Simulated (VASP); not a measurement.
# The cost of calculations on Al2BiN

The system is a crystal of composition Al2BiN. A run at the HSE06 level (4 atoms, 4×4×2 k mesh) took 8.4 min in VASP, with 1 MPI rank on an AMD EPYC (Zen 5).

Cell: 4 atoms, space group P-4m2, edges of 3.482, 3.482 and 6.099 Å, angles of 90°, 18.48 Å³ per atom. Single points with forces and stress, computed with VASP 6.6.1. Settings: no spin polarisation.
- PBE (plane waves to 600 eV with PAW (Al, Bi_d, N); 6×6×4 mesh; also fields on a grid): 23 s with 1 MPI rank on an AMD EPYC (Zen 5); no gap, pressure 2.5 GPa, largest force 0.077 eV/Å
- r²SCAN (plane waves to 520 eV with PAW (Al, Bi_d, N); 6×6×4 mesh): 1.7 min with 1 MPI rank on an Intel Xeon Platinum 8559C (Emerald Rapids); no gap, pressure −0.2 GPa, largest force 0.003 eV/Å
- HSE06 (plane waves to 520 eV with PAW (Al, Bi_d, N); 4×4×2 mesh): 8.4 min with 1 MPI rank on an AMD EPYC (Zen 5); no gap, pressure −0.4 GPa, largest force 0.050 eV/Å

No ratio to PBE is drawn for r²SCAN or HSE06, since the runs differ in hardware or settings. The times of r²SCAN and HSE06 include a first step with PBE, which took 23 s and 12 s.

Starting cell: 4 atoms, space group P-4m2, edges of 3.470, 3.470 and 6.416 Å, angles of 90°, 19.32 Å³ per atom. Relaxation of cell and atoms, computed with VASP 6.6.1. Settings: plane waves to 600 eV with PAW (Al, Bi_d, N); a 6×6×4 k mesh; no spin polarisation. r²SCAN took 21 min with 1 MPI rank on an Intel Xeon Platinum 8559C (Emerald Rapids). Result: relaxed volume 18.33 Å³/atom, no gap.

The time of r²SCAN includes a first step with PBE, which took 20 s.

Each step of the HSE06 run was launched with `mpirun -np 1 vasp_std > vasp.out`.

Each time is the wall time of a single run on a host shared with other jobs, which makes it rough. The 4×4×2 mesh is coarse, and a denser one would cost more. Results belong to these settings; their convergence is not shown here.
